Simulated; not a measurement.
# C3H8AlNSi at 3 levels of theory: results, times and hardware

C3H8AlNSi (SMILES [CH3][Al]([C]#N)[CH2][SiH3]) has 14 atoms, and is taken here as neutral and with spin multiplicity 1. A run at the CCSD(T)/def2-SVP level (132 basis functions) finished in 48 s, on 2 threads of an Intel Xeon at 2.5 GHz (Skylake/Cascade Lake).

Neighbour distances include: Si–C 1.88 Å, Al–C 1.94 to 1.95 Å, C–N 1.16 Å, Si–H 1.50 Å. Single points, computed with an electronic-structure code. Hardware for each run: 2 threads of an Intel Xeon at 2.5 GHz (Skylake/Cascade Lake).

| Method | Basis | Energy (hartree) | Correlation energy (hartree) | Wall time | Notes |
| --- | --- | --- | --- | --- | --- |
| MP2 | def2-TZVPP (320 functions) | −704.56739 | −0.88955 | 42 s | 14 frozen orbitals |
| CCSD(T) | def2-SVP (132 functions) | −704.10758 | −0.81430 | 48 s | 14 frozen orbitals |

No ratio is drawn from the two times, since the runs differ in settings.

Another geometry was used too. Neighbour distances include: Si–C 1.91 Å, Al–C 1.98 to 1.99 Å, C–N 1.15 Å, Si–H 1.46 to 1.47 Å. Single point, computed with an electronic-structure code. Settings: def2-SVP (132 functions); no search from other starts. r²SCAN-D4 took 7.5 s on 2 threads of an Intel Xeon at 2.5 GHz (Skylake/Cascade Lake). Result: energy −705.35947 hartree, HOMO–LUMO gap 4.96 eV.

The CCSD(T)/def2-SVP run was launched with `dft run input.yaml --threads 2 --pin off --max-ram 5220MiB --events-out events.jsonl --progress --plain --runs-dir runs`.

Times are wall-clock times, each measured once on a shared host, where other jobs can slow it. The program was a development build of December 2026, and later builds may differ in speed. Unless noted, its times include a search for a lower state from other starts. The results hold for the settings shown, and need not be converged.
